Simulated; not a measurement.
# Timings for Au10O5: PBE, RPA@PBE and more

Au10O5 has 15 atoms, and is taken here as neutral and with spin multiplicity 1. A run at the RPA@PBE/def2-TZVP level (555 basis functions) needed 22 s, on one NVIDIA H100 GPU and 2 threads of an AMD EPYC 7R13 (Zen 3), building on an earlier run. Every run below took under a minute.

Neighbour distances: Au–Au 2.63 to 3.36 Å, Au–O 1.92 to 2.24 Å. Single points, run with an electronic-structure code. Settings: def2-TZVP (555 functions); no search from other starts; core potential; started from an earlier run. Hardware for each run: one NVIDIA H100 GPU and 2 threads of an AMD EPYC 7R13 (Zen 3).

| Method | Energy (hartree) | Correlation energy (hartree) | HOMO–LUMO gap (eV) | Dipole (D) | Wall time | Notes |
| --- | --- | --- | --- | --- | --- | --- |
| PBE-D4 | −1733.78936 | – | 0.34 | 3.10 | 5.5 s | density fitting; also forces |
| revPBE-D4 | −1734.49512 | – | 0.34 | – | 3.6 s | density fitting |
| r²SCAN-D4 | −1734.11518 | – | 0.36 | – | 5.5 s | density fitting |
| PBE0-D4 | −1733.17432 | – | 1.15 | – | 4.7 s | density fitting |
| MP2 | −1727.86914 | −5.79875 | – | – | 19 s | 5 frozen orbitals |
| RPA@PBE | −1729.22041 | −7.58270 | – | – | 22 s | 5 frozen orbitals |

No ratio to PBE-D4 is drawn for the higher levels, since the runs differ in settings.

The RPA@PBE run was launched with `dft run in.yaml --threads 2 --pin off --events-out ev --progress --plain --max-ram 22528MiB --backend cuda --devices 0, --max-vram 18GiB`.

Times are wall-clock times, each measured once on a shared host, where other jobs can slow it. Other jobs may have used the GPU too. The times of the program are those of a development build of December 2026. Results belong to these settings; their convergence is not shown here.
